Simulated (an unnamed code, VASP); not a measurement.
# LaB17N17 at 2 levels of theory: results, times and hardware

The system is a supercell of composition LaB17N17. A run at the PBE0 level (35 atoms, 1×1×1 k mesh) finished in 6.2 min in VASP, with 1 MPI rank on an Intel Xeon.

Cell: 35 atoms, edges of 7.465, 7.465 and 6.495 Å, angles of 90°, 90° and 120°, 8.96 Å³ per atom. Single points with forces, stress and populations, run with VASP 6.6.1. Settings: plane waves to 520 eV with PAW (B, La, N); a 1×1×1 k mesh; spin-polarised; total moment held.
- PBE: 2.3 min with 1 MPI rank on an Intel Xeon Platinum 8481C (Sapphire Rapids); pressure 6.8 GPa, largest force 0.038 eV/Å, net moment 1.00 μB
- PBE0 (PRECFOCK = Fast; also fields on a grid): 6.2 min with 1 MPI rank on an Intel Xeon; pressure 1.3 GPa, largest force 0.277 eV/Å, net moment 1.00 μB

No ratio is drawn from the two times, since the runs differ in hardware and settings. The time of PBE0 includes a first step with PBE, which took 2.3 min.

The cell is the same as above. Single point with forces, computed with the unnamed code. Settings: plane waves to 420 eV with PAW (an earlier set); a 1×1×1 k mesh; spin-polarised; total moment held. PBE0 result: gap 2.86 eV, largest force 0.341 eV/Å, net moment 1.00 μB.

At one k point in this cell, the results of PBE0 may be off.

Each step of the PBE0 (VASP) run was launched with `mpirun -np 1 vasp_gam > vasp.out`.

Times are wall-clock times, each measured once on a shared host, where other jobs can slow it. Gaps lie between the cell's highest filled and lowest empty level on the k mesh. The 1×1×1 mesh is coarse, and a denser one would cost more. The results hold for the settings shown, and need not be converged.
